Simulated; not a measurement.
Timings for C4H8AlB: HF and r²SCAN

C4H8AlB (SMILES [BH2][Al]([CH3])[CH2]C#C) has 14 atoms, and is taken here as neutral and with spin multiplicity 1. A run at the r²SCAN-D4/def2-SVP level (128 basis functions) took 1.7 s, on 2 threads of an Intel Xeon 6975P-C (Granite Rapids). Every run below took under ten seconds.

Neighbour distances include: Al–C 1.99 to 2.02 Å, Al–B 2.08 Å, C–C 1.20 to 1.45 Å, C–H 1.05 to 1.10 Å. Single points, run with an electronic-structure code. Hardware for each run: 2 threads of an Intel Xeon 6975P-C (Granite Rapids).

Method     Basis                     Energy (hartree)  HOMO–LUMO gap (eV)  Wall time  Notes
r²SCAN-D4  def2-SVP (128 functions)  −424.03938        2.39                1.7 s      no search from other starts
HF         STO-3G (42 functions)     −417.57186        –                   0.18 s

No cost ratio is given, since the runs differ in settings.

The r²SCAN-D4/def2-SVP run was launched with:
    dft run input.yaml --threads 2 --pin off --max-ram 5220MiB --events-out events.jsonl --progress --plain --runs-dir runs

Each time is the wall time of a single run on a shared host, where other jobs can slow it. The times of the program are those of a development build of December 2026. Unless noted, its times include a search for a lower state from other starts. Results belong to these settings; their convergence is not shown here.
